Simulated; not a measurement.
# CH4NOSb at 11 levels of theory: results, times and hardware

CH4NOSb (SMILES O=C[NH][SbH2]) has 8 atoms, and is taken here as neutral and with spin multiplicity 1. A run at the CCSD(T)/def2-TZVPP level (199 basis functions) finished in 2.1 min, on 2 threads of an Arm Neoverse V2.

Neighbour distances include: Sb–N 2.07 Å, C–O 1.22 Å, C–N 1.34 Å, Sb–H 1.71 to 1.72 Å. Single points, computed with an electronic-structure code. Settings: core potential. Each run used 2 threads of an Arm Neoverse V2.

| Method | Basis | Energy (hartree) | Correlation energy (hartree) | HOMO–LUMO gap (eV) | Dipole (D) | Wall time | Notes |
| --- | --- | --- | --- | --- | --- | --- | --- |
| BLYP-D4 | def2-TZVPP (199 functions) | −410.73900 | – | 4.31 | – | 2.0 s |  |
| revPBE-D4 | def2-TZVPP (199 functions) | −410.83232 | – | 4.35 | – | 2.0 s |  |
| B97M-V | def2-TZVPP (199 functions) | −410.78447 | – | 4.79 | – | 9.5 s |  |
| r²SCAN-D4 | def2-TZVPP (199 functions) | −410.81971 | – | 4.84 | 3.00 | 5.0 s | also forces |
| HSE06-D4 | def2-TZVPP (199 functions) | −410.62211 | – | 5.57 | – | 3.1 s |  |
| LC-ωPBE | def2-TZVPP (199 functions) | −410.73656 | – | 10.94 | – | 2.7 s |  |
| PBE0-D4 | def2-TZVPP (199 functions) | −410.63263 | – | 6.33 | – | 2.8 s |  |
| B2PLYP | def2-TZVPP (199 functions) | −410.47850 | – | – | – | 6.0 s | 7 frozen orbitals |
| MP2 | def2-QZVPP (373 functions) | −410.08242 | −1.23436 | – | – | 17 s | 7 frozen orbitals |
| RPA@PBE | def2-TZVPP (199 functions) | −410.21615 | −1.43965 | – | – | 7.5 s | 7 frozen orbitals |
| CCSD(T) | def2-TZVPP (199 functions) | −409.83494 | −0.99710 | – | – | 2.1 min | 7 frozen orbitals |

On like hardware and at like settings, B2PLYP/def2-TZVPP took about 2.9 times as long as BLYP-D4/def2-TZVPP, RPA@PBE/def2-TZVPP about 3.7 times and CCSD(T)/def2-TZVPP about 61 times. No ratio to BLYP-D4/def2-TZVPP is drawn for r²SCAN-D4/def2-TZVPP or MP2/def2-QZVPP, since the runs differ in settings.

The CCSD(T)/def2-TZVPP run was launched with `dft run in.yaml --threads 2 --pin off --events-out ev --progress --plain --max-ram 4352MiB`.

Times are wall-clock times, each measured once on a host shared with other jobs, which makes it rough. The times of the program are those of a development build of December 2026. Unless noted, its times include a search for a lower state from other starts. Results belong to these settings; their convergence is not shown here.
